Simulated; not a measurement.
The cost of calculations on C4H5FS

C4H5FS (SMILES CCC(F)=C=S) has 11 atoms, and is taken here as neutral and with spin multiplicity 1. A run at the r²SCAN-D4/def2-SVP level (113 basis functions) took 3.0 s, on 2 threads of an Intel Xeon at 2.7 GHz. Every run below took under ten seconds.

Neighbour distances: C–S 1.56 Å, C–F 1.36 Å, C–C 1.30 to 1.53 Å, C–H 1.09 Å. Single points, run with an electronic-structure code. Each one ran with 2 threads of an Intel Xeon at 2.7 GHz.

Method     Basis                     Energy (hartree)  Wall time  Notes
r²SCAN-D4  def2-SVP (113 functions)  −652.92659        3.0 s      no search from other starts
HF         STO-3G (39 functions)     −643.65987        0.59 s

No ratio is drawn from the two times, since the runs differ in settings.

The r²SCAN-D4/def2-SVP run was launched with:
    dft run input.yaml --threads 2 --pin off --max-ram 4350MiB --events-out events.jsonl --progress --plain --runs-dir runs

Each time is the wall time of a single run on a host shared with other jobs, which makes it rough. The times of the program are those of a development build of December 2026. Unless noted, its times include a search for a lower state from other starts. The results hold for the settings shown, and need not be converged.
